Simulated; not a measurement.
# Timings for AgB32N32: PBEsol and HSE06

The system is a supercell of composition AgB32N32 with a charge of +1 per cell. A run at the HSE06 level (65 atoms, 1×1×1 shifted k mesh) finished in 8.2 s, on one NVIDIA GB300 GPU and 8 threads of an Arm Neoverse V2. Every run below took under ten seconds.

Cell: 65 atoms, edges of 7.212 Å, angles of 90°, 5.77 Å³ per atom. Single point with forces, populations and analysis of states, run with an electronic-structure code. Settings: plane waves to 420 eV with PAW; a 1×1×1 shifted k mesh; no spin polarisation; symmetry off. HSE06 took 8.2 s on one NVIDIA GB300 GPU and 8 threads of an Arm Neoverse V2. Result: gap 4.75 eV, largest force 0.281 eV/Å.

Starting cell: 65 atoms, edges of 7.212 Å, angles of 90°, 5.77 Å³ per atom. Its atoms' positions may differ from those above. Relaxation of the atoms, run with an electronic-structure code. Further output: populations. Settings: plane waves to 420 eV with PAW; a 1×1×1 shifted k mesh; no spin polarisation; symmetry off. PBEsol took 9.0 s on one NVIDIA GB300 GPU and 8 threads of an Arm Neoverse V2. Result: gap 3.36 eV.

The HSE06 run was launched with `dft run in.yaml --threads 8 --pin off --max-ram 118750MiB --runs-dir r --events-out ev --progress --plain --backend cuda --devices 0,`.

Each time is the wall time of a single run on a shared host, where other jobs can slow it. Other jobs may have used the GPU too. The times of the program are those of a development build of December 2026. Gaps lie between the cell's highest filled and lowest empty level on the k mesh. The 1×1×1 mesh is coarse, and a denser one would cost more. Results belong to these settings; their convergence is not shown here.
